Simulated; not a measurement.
How long does HSE06 take for Ga16As15H?

The system is a supercell of composition Ga16As15H. A run at the HSE06 level (32 atoms, 1×1×1 shifted k mesh) took 15 s, on one NVIDIA H100 GPU and 2 threads of an AMD EPYC 7R13 (Zen 3), building on an earlier run. Every run below took under a minute.

Cell: 32 atoms, edges of 9.812 Å, angles of 109.5°, 22.72 Å³ per atom. Single points with forces, run with an electronic-structure code. Settings: a 1×1×1 shifted k mesh; no spin polarisation. Each one ran with one NVIDIA H100 GPU and 2 threads of an AMD EPYC 7R13 (Zen 3).

Method  Basis                         Gap (eV)  Largest force (eV/Å)  Wall time  Notes
LDA     PAW (an earlier set), 420 eV  1.12      0.206                 5.7 s
PBE     PAW (an earlier set), 550 eV  1.23      0.022                 3.8 s
r²SCAN  PAW (an earlier set), 500 eV  1.46      0.200                 2.6 s
HSE06   PAW (an earlier set), 420 eV  –         0.182                 15 s       started from an earlier run; also populations and analysis of states

No ratio to PBE is drawn for r²SCAN or HSE06, since the runs differ in settings. At one k point in this cell, the results of HSE06 may be off.

Times are wall-clock times, each measured once on a shared host, where other jobs can slow it. Other jobs may have used the GPU too. The program was a development build of December 2026, and later builds may differ in speed. Gaps lie between the cell's highest filled and lowest empty level on the k mesh. The 1×1×1 mesh is coarse, and a denser one would cost more. Results belong to these settings; their convergence is not shown here.
